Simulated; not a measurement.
# How long does CCSD(T) take for C4H5NO?

C4H5NO (SMILES Cc1ccno1) has 11 atoms, and is taken here as neutral and with spin multiplicity 1. A run at the CCSD(T)/def2-TZVPP level (256 basis functions) needed 2.0 min, on 4 threads of an Intel Xeon Platinum 8488C (Sapphire Rapids). Every run below took under five minutes.

Neighbour distances include: N–O 1.38 Å, C–O 1.34 Å, C–N 1.30 Å, C–C 1.36 to 1.48 Å. Single points, run with an electronic-structure code. Hardware for each run: 4 threads of an Intel Xeon Platinum 8488C (Sapphire Rapids).

| Method | Basis | Energy (hartree) | Correlation energy (hartree) | HOMO–LUMO gap (eV) | Dipole (D) | Wall time | Notes |
| --- | --- | --- | --- | --- | --- | --- | --- |
| LDA | def2-TZVPP (256 functions) | −283.07392 | – | 5.04 | – | 1.2 s |  |
| BLYP-D4 | def2-TZVPP (256 functions) | −285.40186 | – | 5.01 | – | 2.3 s |  |
| B97M-V | def2-TZVPP (256 functions) | −285.44851 | – | 5.44 | – | 6.5 s |  |
| r²SCAN-D4 | def2-TZVPP (256 functions) | −285.31789 | – | 5.40 | 3.21 | 3.7 s | also forces |
| BHLYP-D4 | def2-TZVPP (256 functions) | −285.30726 | – | 9.12 | – | 2.6 s |  |
| HSE06-D4 | def2-TZVPP (256 functions) | −285.13554 | – | 6.34 | – | 3.0 s |  |
| PBE0-D4 | def2-TZVPP (256 functions) | −285.15074 | – | 7.13 | – | 3.0 s |  |
| B2PLYP | def2-TZVPP (256 functions) | −285.24313 | – | – | – | 6.5 s | 6 frozen orbitals |
| MP2 | def2-QZVPP (492 functions) | −284.90670 | −1.15063 | – | – | 33 s | 6 frozen orbitals |
| RPA@PBE | def2-TZVPP (256 functions) | −285.36689 | −1.68390 | – | – | 4.2 s | 6 frozen orbitals |
| CCSD(T) | def2-TZVPP (256 functions) | −284.89367 | −1.14999 | – | – | 2.0 min | 6 frozen orbitals |

At the same numerical settings on the same kind of machine, B2PLYP/def2-TZVPP took about 5.2 times as long as LDA/def2-TZVPP, RPA@PBE/def2-TZVPP about 3.3 times and CCSD(T)/def2-TZVPP about 94 times. No ratio to LDA/def2-TZVPP is drawn for r²SCAN-D4/def2-TZVPP or MP2/def2-QZVPP, since the runs differ in settings.

The CCSD(T)/def2-TZVPP run was launched with `dft run in.yaml --threads 4 --pin off --events-out ev --progress --plain --max-ram 10444MiB`.

Times are wall-clock times, each measured once on a shared host, where other jobs can slow it. The times of the program are those of a development build of December 2026. Unless noted, its times include a search for a lower state from other starts. The results hold for the settings shown, and need not be converged.
